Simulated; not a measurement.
Be9 at 8 levels of theory: results, times and hardware

Be9 has 9 atoms, and is taken here with a charge of +1 and with spin multiplicity 2. A run at the MP2/def2-TZVP level (171 basis functions) took 5.5 s, on 4 threads of an Arm Neoverse V1, building on an earlier run. Every run below took under five minutes.

Neighbour distances: Be–Be 2.10 to 2.26 Å. Single points, run with an electronic-structure code. Settings: unrestricted; no search from other starts. Hardware for each run: 4 threads of an Arm Neoverse V1.

Method   Basis                      Energy (hartree)  Correlation energy (hartree)  Wall time  Notes
PBE      def2-TZVP (171 functions)  −132.05281        –                             11 s       started from an earlier run; also forces
B97M-V   def2-TZVP (171 functions)  −132.55236        –                             91 s       started from an earlier run
r²SCAN   def2-TZVP (171 functions)  −132.24184        –                             20 s       started from an earlier run
HF       STO-3G (45 functions)      −129.55790        –                             0.75 s
PBE0     def2-TZVP (171 functions)  −132.09358        –                             12 s       started from an earlier run
r²SCANh  def2-TZVP (171 functions)  −132.23691        –                             22 s       started from an earlier run
ωB97X-V  def2-TZVP (171 functions)  −132.25845        –                             49 s       started from an earlier run
MP2      def2-TZVP (171 functions)  −131.90944        −0.63313                      5.5 s      no frozen orbitals; started from an earlier run

No ratio to PBE/def2-TZVP is drawn for the higher levels, since the runs differ in settings. ⟨S²⟩ of the unrestricted determinant reaches 1.70, against 0.75 for a pure spin state.

The MP2/def2-TZVP run was launched with:
    dft run in.yaml --threads 4 --pin off --events-out ev --progress --plain --max-ram 4787MiB

Times are wall-clock times, each measured once on a host shared with other jobs, which makes it rough. The program was a development build of December 2026, and later builds may differ in speed. The results hold for the settings shown, and need not be converged.
